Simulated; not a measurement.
# How long does B2GP-PLYP take for CH5BFN?

CH5BFN has 9 atoms, and is taken here with a charge of −1 and with spin multiplicity 2. A run at the B2GP-PLYP/x2c-TZVPPall level (194 basis functions) finished in 28 s, on 2 threads of an Arm Neoverse V1. Every run below took under a minute.

Neighbour distances include: B–F 1.33 Å, C–N 1.45 Å, B–C 1.55 Å, N–H 1.01 Å. Single points with forces, computed with an electronic-structure code. Settings: unrestricted. Each run used 2 threads of an Arm Neoverse V1.

| Method | Basis | Energy (hartree) | Wall time | Notes |
| --- | --- | --- | --- | --- |
| ωB97 | 6-31G (46 functions) | −220.40574 | 3.0 s | no search from other starts |
| B2GP-PLYP | x2c-TZVPPall (194 functions) | −220.57040 | 28 s | 4 frozen orbitals |

No cost ratio is given, since the runs differ in settings.

The B2GP-PLYP/x2c-TZVPPall run was launched with `dft run in.yaml --threads 2 --pin off --events-out ev --progress --plain --max-ram 4352MiB`.

Times are wall-clock times, each measured once on a shared host, where other jobs can slow it. The program was a development build of December 2026, and later builds may differ in speed. Unless noted, its times include a search for a lower state from other starts. Results belong to these settings; their convergence is not shown here.
